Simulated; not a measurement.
# What PBE and PBE0 cost for C8H20MoN2O2

C8H20MoN2O2 has 33 atoms, and is taken here with a charge of −1 and with spin multiplicity 2. A run at the PBE0-D4/def2-SVP level (299 basis functions) needed 2.1 min, on 4 threads of an Intel Xeon Platinum 8488C (Sapphire Rapids). Every run below took under five minutes.

Neighbour distances include: Mo–O 1.71 Å, Mo–N 1.95 Å, C–N 1.48 Å, C–C 1.54 Å. Single points, run with an electronic-structure code. Settings: def2-SVP (299 functions); unrestricted; no search from other starts; core potential. Hardware for each run: 4 threads of an Intel Xeon Platinum 8488C (Sapphire Rapids).

| Method | Energy (hartree) | Wall time | Notes |
| --- | --- | --- | --- |
| PBE-D4 | −644.12755 | 13 s | started from an earlier run |
| PBE0-D4 | −644.12194 | 2.1 min |  |

No cost ratio is given, since the runs differ in settings. The highest filled level lies above zero in at least one run, where the extra charge is then held only by the finite basis.

The PBE0-D4 run was launched with `dft run in.yaml --threads 4 --pin off --events-out ev --progress --plain --max-ram 6963MiB`.

Each time is the wall time of a single run on a host shared with other jobs, which makes it rough. The times of the program are those of a development build of December 2026. The results hold for the settings shown, and need not be converged.
